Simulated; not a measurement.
# How long does RPA@PBE take for MnN4H12F2?

MnN4H12F2 has 19 atoms, and is taken here as neutral and with spin multiplicity 2. A run at the RPA@PBE/def2-TZVP level (303 basis functions) needed 23 s, on 4 threads of an Intel Xeon Platinum 8375C (Ice Lake), building on an earlier run.

Neighbour distances: Mn–F 1.94 Å, Mn–N 2.05 Å, N–H 1.03 to 1.05 Å. Single points, run with an electronic-structure code. Settings: unrestricted; no search from other starts; started from an earlier run. Each run used 4 threads of an Intel Xeon Platinum 8375C (Ice Lake).

| Method | Basis | Energy (hartree) | Correlation energy (hartree) | Dipole (D) | Wall time | Notes |
| --- | --- | --- | --- | --- | --- | --- |
| PBE-D4 | def2-TZVP (303 functions) | −1576.54925 | – | – | 19 s |  |
| r²SCAN-D4 | def2-TZVP (303 functions) | −1577.00950 | – | 0.01 | 74 s | also forces |
| HF | 6-31G (105 functions) | −1573.26152 | – | – | 7.0 s |  |
| B3LYP-D4 | 6-31G (105 functions) | −1576.86819 | – | – | 8.0 s |  |
| BHLYP-D4 | def2-TZVP (303 functions) | −1576.98259 | – | – | 51 s |  |
| PBE0-D4 | def2-TZVP (303 functions) | −1576.55972 | – | – | 46 s |  |
| B2PLYP | def2-TZVP (303 functions) | −1576.71541 | – | – | 2.1 min | 11 frozen orbitals; also forces |
| MP2 | def2-TZVP (303 functions) | −1575.54112 | −1.86083 | – | 70 s | 11 frozen orbitals |
| RPA@PBE | def2-TZVP (303 functions) | −1576.46070 | −2.99739 | – | 23 s | 11 frozen orbitals |

No ratio to PBE-D4/def2-TZVP is drawn for the higher levels, because of different settings or a start from an earlier run. ⟨S²⟩ of the unrestricted determinant reaches 1.50, against 0.75 for a pure spin state.

The RPA@PBE/def2-TZVP run was launched with `dft run in.yaml --threads 4 --pin off --events-out ev --progress --plain --max-ram 9574MiB`.

Each time is the wall time of a single run on a shared host, where other jobs can slow it. The times of the program are those of a development build of December 2026. The results hold for the settings shown, and need not be converged.
